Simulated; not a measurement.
# How long does r²SCAN take for LiGeN?

The system is a crystal of composition LiGeN. A relaxation of cell and atoms at the r²SCAN+rVV10 level (6 atoms, 8×8×8 k mesh) finished in 67 s, on 2 threads of an Arm Neoverse V1. Every run below took under five minutes.

Starting cell: 6 atoms, space group R-3m, edges of 7.518 Å, angles of 24.8°, 10.96 Å³ per atom. Relaxation of cell and atoms, run with an electronic-structure code. Further output: fields on a grid. Settings: plane waves to 500 eV with PAW; an 8×8×8 k mesh; no spin polarisation. r²SCAN+rVV10 took 67 s on 2 threads of an Arm Neoverse V1. Result: relaxed volume 10.89 Å³/atom, gap 0.56 eV.

Starting cell: 6 atoms, space group R-3m, edges of 6.536 Å, angles of 33.1°, 12.34 Å³ per atom. Relaxation of cell and atoms, computed with an electronic-structure code. Settings: plane waves to 420 eV with PAW; a 6×6×6 k mesh; no spin polarisation. PBEsol took 36 s on 2 threads of an Arm Neoverse V1. Result: relaxed volume 10.96 Å³/atom, gap 0.37 eV.

The r²SCAN+rVV10 run was launched with `dft run input.yaml --threads 2 --pin off --max-ram 2211MiB --backend cpu --events-out ev --progress --plain --runs-dir out`.

Times are wall-clock times, each measured once on a shared host, where other jobs can slow it. The program was a development build of December 2026, and later builds may differ in speed. Gaps are read on the k mesh, which can miss the band edges. Results belong to these settings; their convergence is not shown here.
